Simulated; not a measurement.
# Na32Cl33 at 2 levels of theory: results, times and hardware

The system is a supercell of composition Na32Cl33. A run at the HSE06 level (65 atoms, 1×1×1 shifted k mesh) needed 51 s, on one NVIDIA GB300 GPU and 8 threads of an Arm Neoverse V2. Every run below took under a minute.

Cell: 65 atoms, edges of 11.200 Å, angles of 90°, 21.61 Å³ per atom. Single point with forces, populations and analysis of states, run with an electronic-structure code. Settings: plane waves to 420 eV with PAW; a 1×1×1 shifted k mesh; spin-polarised; symmetry off. HSE06 took 51 s on one NVIDIA GB300 GPU and 8 threads of an Arm Neoverse V2. Result: largest force 0.349 eV/Å.

At one k point in this cell, the results of HSE06 may be off.

Starting cell: 65 atoms, edges of 11.200 Å, angles of 90°, 21.61 Å³ per atom. Its atoms' positions may differ from those above. Relaxation of the atoms, run with an electronic-structure code. Further output: populations. Settings: plane waves to 420 eV with PAW; a 1×1×1 shifted k mesh; spin-polarised; symmetry off. PBEsol took 8.4 s on one NVIDIA GB300 GPU and 8 threads of an Arm Neoverse V2. Result: gap 0.68 eV, net moment 1.00 μB.

The HSE06 run was launched with `dft run in.yaml --threads 8 --pin off --max-ram 118750MiB --runs-dir r --events-out ev --progress --plain --backend cuda --devices 0,`.

Times are wall-clock times, each measured once on a host shared with other jobs, which makes it rough. Other jobs may have used the GPU too. The times of the program are those of a development build of December 2026. With spin, its times can include a search for a lower state. Gaps lie between the cell's highest filled and lowest empty level on the k mesh. Results belong to these settings; their convergence is not shown here.
